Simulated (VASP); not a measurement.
# What PBE and r²SCAN cost for LiVO2F2

The system is a periodic cell of composition LiVO2F2. A run at the r²SCAN level (24 atoms, 4×5×3 k mesh) finished in 9.8 min in VASP, on one NVIDIA H100 GPU and 1 MPI rank on an AMD EPYC 7R13 (Zen 3).

Cell: 24 atoms, space group Pca2_1, edges of 6.710, 5.086 and 8.465 Å, angles of 90°, 12.04 Å³ per atom. Single points with forces, stress and field gradients, run with VASP 6.6.1. Settings: a 4×5×3 k mesh; no spin polarisation. Each one ran with one NVIDIA H100 GPU and 1 MPI rank on an AMD EPYC 7R13 (Zen 3).
- PBE (plane waves to 650 eV with PAW (F, Li_sv, O, V_sv)): 12 min; gap 2.19 eV, pressure −2.4 GPa, largest force 0.728 eV/Å
- r²SCAN (plane waves to 520 eV with PAW (F, Li_sv, O, V_sv)): 9.8 min; gap 2.48 eV, largest force 1.097 eV/Å

No ratio is drawn from the two times, since the runs differ in settings. The forces show that the atoms are well away from equilibrium. The time of r²SCAN includes a first step with PBE, which took 2.4 min. A busy host probably lengthened the runs of PBE and r²SCAN.

Each step of the r²SCAN run was launched with `mpirun -np 1 vasp_std > vasp.out`.

Each time is the wall time of a single run on a host shared with other jobs, which makes it rough. Other jobs may have used the GPU too. Gaps are read on the k mesh, which can miss the band edges. The results hold for the settings shown, and need not be converged.
